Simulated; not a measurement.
# CHAlO at 11 levels of theory: results, times and hardware

CHAlO has 4 atoms, and is taken here as neutral and with spin multiplicity 5, which need not be its ground state. A run at the CCSDT(Q)/cc-pVTZ level (108 basis functions) needed 51 s, on one NVIDIA H100 GPU and 2 threads of an AMD EPYC 7R13 (Zen 3). Every run below took under five minutes.

Neighbour distances: Al–C 1.93 Å, C–O 1.15 Å, Al–H 1.58 Å. Single points, run with an electronic-structure code. Settings: unrestricted.

| Method | Basis | Energy (hartree) | Correlation energy (hartree) | Wall time | Hardware | Notes |
| --- | --- | --- | --- | --- | --- | --- |
| PBE | cc-pVTZ (108 functions) | −355.85435 | – | 2.8 s | 1 × NVIDIA H100 + 2 threads, AMD EPYC 7R13 (Zen 3) |  |
| r²SCAN | cc-pVTZ (108 functions) | −356.03430 | – | 3.9 s | 1 × NVIDIA H100 + 2 threads, AMD EPYC 7R13 (Zen 3) |  |
| HF | cc-pVTZ (108 functions) | −355.03095 | – | 6.0 s | 1 thread, AMD EPYC 7R13 (Zen 3) |  |
| B3LYP | cc-pVTZ (108 functions) | −356.12462 | – | 1.4 s | 1 × NVIDIA H100 + 2 threads, AMD EPYC 7R13 (Zen 3) |  |
| PBE0 | cc-pVTZ (108 functions) | −355.86852 | – | 1.5 s | 1 × NVIDIA H100 + 2 threads, AMD EPYC 7R13 (Zen 3) |  |
| ωB97M-V | cc-pVTZ (108 functions) | −356.03921 | – | 2.5 s | 1 × NVIDIA H100 + 2 threads, AMD EPYC 7R13 (Zen 3) |  |
| B2PLYP | cc-pVTZ (108 functions) | −355.90412 | – | 2.4 s | 1 × NVIDIA H100 + 2 threads, AMD EPYC 7R13 (Zen 3) | 7 frozen orbitals |
| MP2 | cc-pVDZ (51 functions) | −355.30618 | −0.32186 | 4.2 s | 1 thread, Arm Neoverse V1 | no frozen orbitals |
| RPA@PBE | cc-pVTZ (108 functions) | −355.66134 | −0.69336 | 2.7 s | 1 × NVIDIA H100 + 2 threads, AMD EPYC 7R13 (Zen 3) | 7 frozen orbitals |
| CCSD(T) | cc-pVTZ (108 functions) | −355.45421 | −0.42325 | 5.5 s | 1 × NVIDIA H100 + 2 threads, AMD EPYC 7R13 (Zen 3) | 7 frozen orbitals |
| CCSD(T) | def2-QZVPP (214 functions) | −355.49696 | −0.44979 | 4.2 min | 4 threads, Arm Neoverse V2 | 7 frozen orbitals |
| CCSDT(Q) | cc-pVTZ (108 functions) | −355.45763 | −0.42668 | 51 s | 1 × NVIDIA H100 + 2 threads, AMD EPYC 7R13 (Zen 3) | 7 frozen orbitals |

No ratio to PBE/cc-pVTZ is drawn for the higher levels, because of different hardware or settings or searches for a lower state. CCSDT(Q)/cc-pVTZ lies 3.42 millihartree below CCSD(T)/cc-pVTZ.

The CCSDT(Q)/cc-pVTZ run was launched with `dft run in.yaml --threads 2 --pin off --events-out ev --progress --plain --max-ram 15360MiB --backend cuda --devices 0, --max-vram 18GiB`.

Times are wall-clock times, each measured once on a shared host, where other jobs can slow it. Other jobs may have used the GPU too. The program was a development build of December 2026, and later builds may differ in speed. Unless noted, its times include a search for a lower state from other starts. Results belong to these settings; their convergence is not shown here.
